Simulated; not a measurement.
# Timings for CH6FGaGe: LDA, CCSD(T) and more

CH6FGaGe has 10 atoms, and is taken here as neutral and with spin multiplicity 1. A run at the CCSD(T)/def2-TZVPP level (242 basis functions) needed 4.4 min, on 4 threads of an Arm Neoverse V1. Every run below took under five minutes.

Neighbour distances include: Ga–Ge 2.91 Å, Ge–F 1.82 Å, Ge–C 1.91 Å, Ga–C 2.03 Å. Single points, computed with an electronic-structure code. Each run used 4 threads of an Arm Neoverse V1.

| Method | Basis | Energy (hartree) | Correlation energy (hartree) | HOMO–LUMO gap (eV) | Dipole (D) | Wall time | Notes |
| --- | --- | --- | --- | --- | --- | --- | --- |
| LDA | def2-TZVPP (242 functions) | −4136.27313 | – | 4.67 | – | 1.4 s |  |
| BLYP-D4 | def2-TZVPP (242 functions) | −4143.60345 | – | 4.76 | – | 2.4 s |  |
| B97M-V | def2-TZVPP (242 functions) | −4142.72060 | – | 5.29 | – | 11 s |  |
| r²SCAN-D4 | def2-TZVPP (242 functions) | −4143.42213 | – | 5.37 | 2.82 | 6.0 s | also forces |
| CAM-B3LYP-D4 | def2-TZVPP (242 functions) | −4143.70487 | – | 9.04 | – | 4.4 s |  |
| HSE06-D4 | def2-TZVPP (242 functions) | −4142.83939 | – | 6.05 | – | 4.2 s |  |
| PBE0-D4 | def2-TZVPP (242 functions) | −4142.84705 | – | 6.81 | – | 3.9 s |  |
| PBE-QIDH | def2-TZVPP (242 functions) | −4142.16453 | – | – | – | 6.5 s | 20 frozen orbitals |
| MP2 | pcseg-2 (230 functions) | −4140.28331 | −0.78312 | – | – | 14 s | 20 frozen orbitals |
| RPA@PBE | def2-TZVPP (242 functions) | −4140.88937 | −1.46924 | – | – | 5.5 s | 20 frozen orbitals |
| CCSD(T) | def2-TZVPP (242 functions) | −4140.48545 | −0.97986 | – | – | 4.4 min | 20 frozen orbitals |

On like hardware and at like settings, PBE-QIDH/def2-TZVPP took about 4.5 times as long as LDA/def2-TZVPP, RPA@PBE/def2-TZVPP about 3.8 times and CCSD(T)/def2-TZVPP about 180 times. No ratio to LDA/def2-TZVPP is drawn for r²SCAN-D4/def2-TZVPP or MP2/pcseg-2, since the runs differ in settings.

The CCSD(T)/def2-TZVPP run was launched with `dft run in.yaml --threads 4 --pin off --events-out ev --progress --plain --max-ram 10444MiB`.

Each time is the wall time of a single run on a host shared with other jobs, which makes it rough. The times of the program are those of a development build of December 2026. Unless noted, its times include a search for a lower state from other starts. Results belong to these settings; their convergence is not shown here.
